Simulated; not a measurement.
# The cost of calculations on C5H5BrN2

C5H5BrN2 (SMILES C=Cc1cnc(Br)[nH]1) has 13 atoms, and is taken here as neutral and with spin multiplicity 1. A run at the CCSD(T)/def2-SVP level (155 basis functions) finished in 2.8 min, on 2 threads of an Intel Xeon at 2.5 GHz (Skylake/Cascade Lake). Every run below took under five minutes.

Neighbour distances include: C–Br 1.87 Å, C–N 1.31 to 1.39 Å, C–C 1.35 to 1.44 Å, N–H 1.01 Å. Single points, computed with an electronic-structure code. Each one ran with 2 threads of an Intel Xeon at 2.5 GHz (Skylake/Cascade Lake).

| Method | Basis | Energy (hartree) | Correlation energy (hartree) | Wall time | Notes |
| --- | --- | --- | --- | --- | --- |
| MP2 | def2-TZVPP (335 functions) | −2875.11059 | −1.46814 | 53 s | 16 frozen orbitals |
| CCSD(T) | def2-SVP (155 functions) | −2874.28139 | −1.29194 | 2.8 min | 16 frozen orbitals |

No ratio is drawn from the two times, since the runs differ in settings.

Another geometry was used too. Neighbour distances include: C–Br 1.86 Å, C–N 1.30 to 1.38 Å, C–C 1.33 to 1.44 Å, N–H 1.01 Å. Single point, run with an electronic-structure code. Settings: def2-SVP (155 functions); no search from other starts. r²SCAN-D4 took 7.2 s on 2 threads of an Intel Xeon at 2.5 GHz (Skylake/Cascade Lake). Result: energy −2876.46552 hartree, HOMO–LUMO gap 3.83 eV.

The CCSD(T)/def2-SVP run was launched with `dft run input.yaml --threads 2 --pin off --max-ram 5220MiB --events-out events.jsonl --progress --plain --runs-dir runs`.

Times are wall-clock times, each measured once on a host shared with other jobs, which makes it rough. The times of the program are those of a development build of December 2026. Unless noted, its times include a search for a lower state from other starts. Results belong to these settings; their convergence is not shown here.
